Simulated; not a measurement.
# Timings for GaSb2: PBE, RPA@PBE and more

GaSb2 has 3 atoms, and is taken here with a charge of −1 and with spin multiplicity 3, which need not be its ground state. A run at the RPA@PBE/def2-TZVPD level (166 basis functions) took 4.7 s, on 4 threads of an Intel Xeon at 2.6 GHz, building on an earlier run. Every run below took under a minute.

Neighbour distances: Sb–Sb 2.71 Å, Ga–Sb 2.89 Å. Single points, computed with an electronic-structure code. Settings: def2-TZVPD (166 functions); unrestricted; no search from other starts; core potential; started from an earlier run. Hardware for each run: 4 threads of an Intel Xeon at 2.6 GHz.

| Method | Energy (hartree) | Correlation energy (hartree) | Wall time | Notes |
| --- | --- | --- | --- | --- |
| BLYP-D4 | −2405.45554 | – | 2.6 s |  |
| PBE-D4 | −2405.17939 | – | 2.3 s |  |
| r²SCAN-D4 | −2405.64465 | – | 4.4 s |  |
| HF | −2401.85916 | – | 11 s |  |
| BHLYP-D4 | −2405.31149 | – | 8.5 s |  |
| PBE0-D4 | −2405.23101 | – | 4.5 s |  |
| r²SCAN0-D4 | −2405.55647 | – | 8.5 s |  |
| MP2 | −2402.74368 | −0.88448 | 8.5 s | 17 frozen orbitals |
| RPA@PBE | −2403.02512 | −1.22264 | 4.7 s | 17 frozen orbitals |

No ratio to PBE-D4 is drawn for the higher levels, because of a start from an earlier run. The highest filled level lies above zero in at least one run, where the extra charge is then held only by the finite basis.

The RPA@PBE run was launched with `dft run in.yaml --threads 4 --pin off --events-out ev --progress --plain --max-ram 3916MiB`.

Each time is the wall time of a single run on a shared host, where other jobs can slow it. The times of the program are those of a development build of December 2026. The results hold for the settings shown, and need not be converged.
